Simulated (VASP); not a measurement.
# How long does HSE06 take for PbTeI?

The system is a crystal of composition PbTeI. A run at the HSE06 level (3 atoms, 3×3×2 k mesh) needed 7.2 min in VASP, with 1 MPI rank on an Intel Xeon. Every run below took under ten minutes.

Cell: 3 atoms, space group P3m1, edges of 4.355, 4.355 and 6.850 Å, angles of 90°, 90° and 120°, 37.51 Å³ per atom. Single points with forces and stress, run with VASP 6.6.1. Settings: no spin polarisation.
- PBE (plane waves to 500 eV with PAW (I, Pb_d, Te); 7×7×4 mesh): 68 s with 1 MPI rank on an Intel Xeon Platinum 8481C (Sapphire Rapids); no gap, pressure 1.6 GPa, largest force 2.163 eV/Å
- HSE06 (plane waves to 400 eV with PAW (I, Pb_d, Te); 3×3×2 mesh): 7.2 min with 1 MPI rank on an Intel Xeon; no gap, pressure 0.8 GPa, largest force 2.288 eV/Å

No cost ratio is given, since the runs differ in hardware and settings. The forces show that the atoms are well away from equilibrium. The time of HSE06 includes a first step with PBE, which took 13 s.

Each step of the HSE06 run was launched with `mpirun -np 1 vasp_std > vasp.out`.

Each time is the wall time of a single run on a shared host, where other jobs can slow it. The 3×3×2 mesh is coarse, and a denser one would cost more. The results hold for the settings shown, and need not be converged.
